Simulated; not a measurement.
# Timings for BSi2H5Cl: PBE0, CCSD(T) and more

BSi2H5Cl has 9 atoms, and is taken here with a charge of +1 and with spin multiplicity 1. A run at the CCSD(T)/def2-SVP level (93 basis functions) took 12 s, on 1 thread of an AMD EPYC (Zen 3). Every run below took under a minute.

Neighbour distances include: Si–Cl 2.37 Å, Si–Si 2.36 Å, B–Cl 1.84 Å, B–Si 2.03 Å. Single points, run with an electronic-structure code. Hardware for each run: 1 thread of an AMD EPYC (Zen 3).
- PBE0 (def2-TZVPD, 214 functions; also forces): 34 s; energy −1066.35935 hartree, HOMO–LUMO gap 5.71 eV
- MP2 (def2-TZVPP, 227 functions; 16 frozen orbitals): 19 s; energy −1065.24942 hartree, correlation energy −0.50729 hartree
- CCSD(T) (def2-SVP, 93 functions; 16 frozen orbitals): 12 s; energy −1064.81823 hartree, correlation energy −0.46904 hartree

No ratio to PBE0/def2-TZVPD is drawn for MP2/def2-TZVPP or CCSD(T)/def2-SVP, since the runs differ in settings.

The CCSD(T)/def2-SVP run was launched with `dft run input.yaml --threads 1 --pin off --max-ram 2610MiB --events-out events.jsonl --progress --plain --runs-dir runs`.

Times are wall-clock times, each measured once on a shared host, where other jobs can slow it. The program was a development build of December 2026, and later builds may differ in speed. Unless noted, its times include a search for a lower state from other starts. The results hold for the settings shown, and need not be converged.
